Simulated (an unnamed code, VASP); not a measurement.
# NaCdF3 at 2 levels of theory: results, times and hardware

The system is a crystal of composition NaCdF3. A relaxation of cell and atoms at the r²SCAN+rVV10 level (10 atoms, 6×6×6 k mesh) finished in 56 s in the unnamed code, on 4 threads of an Intel Xeon 6975P-C (Granite Rapids).

Starting cell: 10 atoms, space group R3c, edges of 6.017 Å, angles of 57°, 14.34 Å³ per atom. Relaxation of cell and atoms, run with the unnamed code. Further output: fields on a grid. Settings: plane waves to 500 eV with PAW; a 6×6×6 k mesh; no spin polarisation. r²SCAN+rVV10 took 56 s on 4 threads of an Intel Xeon 6975P-C (Granite Rapids). Result: relaxed volume 13.95 Å³/atom, gap 4.18 eV.

The cell is the same as at the start above. Single point with forces and stress, computed with VASP 6.6.1. Settings: plane waves to 600 eV with PAW (Cd, F, Na_pv); a 4×4×4 k mesh; no spin polarisation; PBEsol. Result: gap 3.37 eV, pressure 0.4 GPa, largest force 0.046 eV/Å.

The r²SCAN+rVV10 run was launched with `dft run input.yaml --threads 4 --pin off --max-ram 4608MiB --backend cpu --events-out ev --progress --plain --runs-dir out`.

Times are wall-clock times, each measured once on a shared host, where other jobs can slow it. The times of the unnamed code are those of a development build of December 2026. Gaps are read on the k mesh, which can miss the band edges. The results hold for the settings shown, and need not be converged.
